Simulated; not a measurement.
# Timings for CH8GaNO: r²SCAN, CCSD(T) and more

CH8GaNO (SMILES [CH3][GaH-]([NH3+])[OH]) has 12 atoms, and is taken here as neutral and with spin multiplicity 1. A run at the CCSD(T)/def2-SVP level (114 basis functions) needed 13 s, on 2 threads of an Arm Neoverse V2.

Neighbour distances include: Ga–O 1.85 Å, Ga–N 2.16 Å, Ga–C 1.98 Å, Ga–H 1.59 Å. Single points, computed with an electronic-structure code. Each one ran with 2 threads of an Arm Neoverse V2.
- PBE0 (def2-TZVPD, 240 functions; also forces): 7.8 s; energy −2097.42765 hartree, HOMO–LUMO gap 6.65 eV, dipole 3.74 D
- MP2 (def2-TZVPP, 253 functions; 12 frozen orbitals): 5.1 s; energy −2096.11738 hartree, correlation energy −0.90316 hartree
- CCSD(T) (def2-SVP, 114 functions; 12 frozen orbitals): 13 s; energy −2095.55872 hartree, correlation energy −0.80158 hartree

No ratio to PBE0/def2-TZVPD is drawn for MP2/def2-TZVPP or CCSD(T)/def2-SVP, since the runs differ in settings.

Another geometry was used too. Neighbour distances include: Ga–O 1.75 Å, Ga–N 2.19 Å, Ga–C 2.02 Å, Ga–H 1.55 Å. Single point, computed with an electronic-structure code. Settings: def2-SVP (114 functions); no search from other starts. r²SCAN-D4 took 1.8 s on 2 threads of an Arm Neoverse V2. Result: energy −2097.31277 hartree.

The CCSD(T)/def2-SVP run was launched with `dft run input.yaml --threads 2 --pin off --max-ram 4350MiB --events-out events.jsonl --progress --plain --runs-dir runs`.

Each time is the wall time of a single run on a shared host, where other jobs can slow it. The program was a development build of December 2026, and later builds may differ in speed. Unless noted, its times include a search for a lower state from other starts. Results belong to these settings; their convergence is not shown here.
